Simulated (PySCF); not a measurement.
# How long does CCSD(T) take for CH3F4Nb?

CH3F4Nb has 9 atoms, and is taken here as neutral and with spin multiplicity 1. A run at the CCSD(T)/def2-SVP level (116 basis functions) needed 2.8 min in PySCF, on 2 threads of an Intel Xeon 6975P-C (Granite Rapids).

Neighbour distances: Nb–F 1.84 to 1.87 Å, Nb–C 2.12 Å, C–H 1.09 to 1.10 Å. Single points, computed with PySCF 2.14.0. Settings: density fitting; core potential. Hardware for each run: 2 threads of an Intel Xeon 6975P-C (Granite Rapids).

| Method | Basis | Energy (hartree) | Correlation energy (hartree) | HOMO–LUMO gap (eV) | Dipole (D) | Wall time | Notes |
| --- | --- | --- | --- | --- | --- | --- | --- |
| PBE-D4 | def2-TZVPP (253 functions) | −496.34055 | – | 4.09 | 1.33 | 20 s |  |
| SVWN5 | def2-TZVPP (253 functions) | −493.74486 | – | 4.01 | 1.45 | 14 s |  |
| r²SCAN-D4 | def2-TZVPP (253 functions) | −496.59270 | – | 4.52 | 1.43 | 28 s |  |
| B3LYP-D4 | def2-TZVPP (253 functions) | −496.76589 | – | 5.91 | 1.53 | 13 s |  |
| PBE0-D4 | def2-TZVPP (253 functions) | −496.28883 | – | 6.40 | 1.54 | 13 s |  |
| ωB97M-V | def2-TZVPP (253 functions) | −496.51766 | – | 10.95 | 1.47 | 66 s |  |
| B2PLYP | def2-TZVPP (253 functions) | −496.40082 | – | – | – | 14 s | 5 frozen orbitals |
| MP2 | def2-TZVPP (253 functions) | −495.82208 | −1.64508 | – | – | 4.5 s | 5 frozen orbitals |
| CCSD(T) | def2-SVP (116 functions) | −494.86093 | −1.26214 | – | – | 2.8 min | 5 frozen orbitals |

At the same numerical settings on the same kind of machine, ωB97M-V/def2-TZVPP took about 3.3 times as long as PBE-D4/def2-TZVPP, B2PLYP/def2-TZVPP about 0.68 times and MP2/def2-TZVPP about 0.23 times. A ratio under one can come from fewer iterations or a quieter host. No ratio to PBE-D4/def2-TZVPP is drawn for CCSD(T)/def2-SVP, since the runs differ in settings.

The CCSD(T)/def2-SVP run was launched with `python input.py`.

Times are wall-clock times, each measured once on a shared host, where other jobs can slow it. Results belong to these settings; their convergence is not shown here.
